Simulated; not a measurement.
# Al2BH3 at 6 levels of theory: results, times and hardware

Al2BH3 (SMILES [BH]1[AlH][AlH]1) has 6 atoms, and is taken here as neutral and with spin multiplicity 1. A run at the CCSD(T)/def2-TZVPP level (157 basis functions) needed 14 s, on 2 threads of an Arm Neoverse V1. Every run below took under a minute.

Neighbour distances: Al–Al 2.83 Å, Al–B 1.97 Å, Al–H 1.59 Å, B–H 1.21 Å. Single points, run with an electronic-structure code. Settings: def2-TZVPP (157 functions). Each run used 2 threads of an Arm Neoverse V1.

| Method | Energy (hartree) | Correlation energy (hartree) | HOMO–LUMO gap (eV) | Wall time | Notes |
| --- | --- | --- | --- | --- | --- |
| PBE-D4 | −511.11478 | – | – | 2.1 s |  |
| r²SCAN-D4 | −511.35226 | – | – | 4.4 s |  |
| B3LYP-D4 | −511.48214 | – | – | 3.0 s |  |
| PBE0-D4 | −511.16107 | – | 3.36 | 3.0 s |  |
| ωB97M-V | −511.36571 | – | – | 8.5 s |  |
| CCSD(T) | −510.47518 | −0.31340 | – | 14 s | 11 frozen orbitals |

With matching settings and hardware, r²SCAN-D4 took about 2.0 times as long as PBE-D4, ωB97M-V about 4.0 times and CCSD(T) about 6.3 times.

The CCSD(T) run was launched with `dft run in.yaml --threads 2 --pin off --events-out ev --progress --plain --max-ram 4352MiB`.

Each time is the wall time of a single run on a shared host, where other jobs can slow it. The times of the program are those of a development build of December 2026. Unless noted, its times include a search for a lower state from other starts. The results hold for the settings shown, and need not be converged.
